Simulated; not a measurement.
# How long does r²SCAN take for MgNi3C?

The system is a crystal of composition MgNi3C. A relaxation of cell and atoms at the r²SCAN level (5 atoms, 10×10×10 k mesh) needed 6.5 min, on 2 threads of an Intel Xeon at 2.5 GHz (Skylake/Cascade Lake). Every run below took under ten minutes.

Starting cell: 5 atoms, space group Pm-3m, edges of 3.809 Å, angles of 90°, 11.05 Å³ per atom. Relaxations of cell and atoms, run with an electronic-structure code. Settings: a 10×10×10 k mesh.

| Method | Basis | Relaxed volume (Å³/atom) | Gap (eV) | Net moment (μB) | Wall time | Hardware | Notes |
| --- | --- | --- | --- | --- | --- | --- | --- |
| PBE | PAW, 420 eV | 11.14 | none | – | 60 s | 1 thread, AMD EPYC (Zen 3) | no spin polarisation |
| r²SCAN | PAW, 500 eV | 10.83 | none | 0.46 | 6.5 min | 2 threads, Intel Xeon at 2.5 GHz (Skylake/Cascade Lake) | spin-polarised; also populations and fields on a grid |

No cost ratio is given, since the runs differ in hardware and settings.

The r²SCAN run was launched with `dft run input.yaml --threads 2 --pin off --max-ram 5120MiB --backend cpu --events-out ev --progress --plain --runs-dir out`.

Times are wall-clock times, each measured once on a host shared with other jobs, which makes it rough. The times of the program are those of a development build of December 2026. With spin, its times can include a search for a lower state. Some runs may not have reached the lowest state. The results hold for the settings shown, and need not be converged.
